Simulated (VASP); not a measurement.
What PBEsol and r²SCAN cost for GeCSe3

The system is a crystal of composition GeCSe3. A run at the r²SCAN level (5 atoms, 4×4×4 k mesh) took 96 s in VASP, with 1 MPI rank on an Intel Xeon. Every run below took under five minutes.

Cell: 5 atoms, space group Pm-3m, edges of 4.560 Å, angles of 90°, 18.96 Å³ per atom. Single points, computed with VASP 6.6.1. Settings: a 4×4×4 k mesh; no spin polarisation.

Method  Basis                      Gap (eV)  Pressure (GPa)  Wall time  Hardware                                         Notes
PBEsol  PAW (C, Ge_d, Se), 520 eV  none      −6.0            18 s       1 MPI rank, Intel Xeon 6975P-C (Granite Rapids)
r²SCAN  PAW (C, Ge_d, Se), 660 eV  none      −2.5            96 s       1 MPI rank, Intel Xeon                           also fields on a grid

No cost ratio is given, since the runs differ in hardware and settings. The time of r²SCAN includes a first step with PBE, which took 28 s. A busy host probably lengthened the run of PBEsol.

Each step of the r²SCAN run was launched with:
    mpirun -np 1 vasp_std > vasp.out

Each time is the wall time of a single run on a host shared with other jobs, which makes it rough. The results hold for the settings shown, and need not be converged.
